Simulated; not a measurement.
# Si3H3 at 2 levels of theory: results, times and hardware

Si3H3 (SMILES [Si]=[SiH][SiH2-]) has 6 atoms, and is taken here with a charge of −1 and with spin multiplicity 1. A run at the r²SCAN-D4/def2-SVPD level (96 basis functions) took 5.4 s, on 1 thread of an AMD EPYC (Zen 3). Every run below took under ten seconds.

Neighbour distances: Si–Si 2.16 to 2.23 Å, Si–H 1.54 to 1.56 Å. Single points, run with an electronic-structure code. Each run used 1 thread of an AMD EPYC (Zen 3).
- r²SCAN-D4 (def2-SVPD, 96 functions; no search from other starts): 5.4 s; energy −869.85967 hartree, HOMO–LUMO gap 0.82 eV
- HF (STO-3G, 30 functions): 0.41 s; energy −858.18930 hartree

No cost ratio is given, since the runs differ in settings.

The r²SCAN-D4/def2-SVPD run was launched with `dft run input.yaml --threads 1 --pin off --max-ram 2610MiB --events-out events.jsonl --progress --plain --runs-dir runs`.

Times are wall-clock times, each measured once on a host shared with other jobs, which makes it rough. The times of the program are those of a development build of December 2026. Unless noted, its times include a search for a lower state from other starts. The results hold for the settings shown, and need not be converged.
